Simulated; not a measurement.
The cost of calculations on C6H4N3

C6H4N3 has 13 atoms, and is taken here as neutral and with spin multiplicity 2. A run at the CCSD(T)/def2-SVP level (146 basis functions) finished in 1.7 min, on 8 threads of an Arm Neoverse V2.

Neighbour distances: N–N 1.28 to 1.40 Å, C–N 1.35 to 1.41 Å, C–C 1.38 to 1.42 Å, C–H 1.09 Å. Single points, computed with an electronic-structure code. Settings: def2-SVP (146 functions); unrestricted. Each one ran with 8 threads of an Arm Neoverse V2.

Method   Energy (hartree)  Correlation energy (hartree)  Wall time  Notes
PBE      −394.44494        –                             5.4 s
SVWN5    −391.51508        –                             3.3 s
r²SCAN   −394.68365        –                             7.8 s
HF       −392.49266        –                             8.4 s
B3LYP    −394.89944        –                             3.0 s
PBE0-D4  −394.46371        –                             4.2 s
ωB97M-V  −394.76348        –                             13 s
B2PLYP   −394.49151        –                             5.1 s      9 frozen orbitals
MP2      −393.64074        −1.14808                      6.6 s      9 frozen orbitals
RPA@PBE  −394.28254        −1.88813                      11 s       9 frozen orbitals
CCSD(T)  −393.79282        −1.30016                      1.7 min    9 frozen orbitals

No ratio to PBE is drawn for the higher levels, because of different settings or searches for a lower state. ⟨S²⟩ of the unrestricted determinant reaches 1.49, against 0.75 for a pure spin state. MP2 gives 88 % of the correlation energy of CCSD(T). The T1 diagnostic reaches 0.047, so coupled cluster is less dependable here than usual.

The CCSD(T) run was launched with:
    dft run job.yaml --threads 8 --pin off --max-ram 17400MiB --events-out events.jsonl --progress --plain --runs-dir runs

Each time is the wall time of a single run on a host shared with other jobs, which makes it rough. The times of the program are those of a development build of December 2026. Unless noted, its times include a search for a lower state from other starts. Results belong to these settings; their convergence is not shown here.
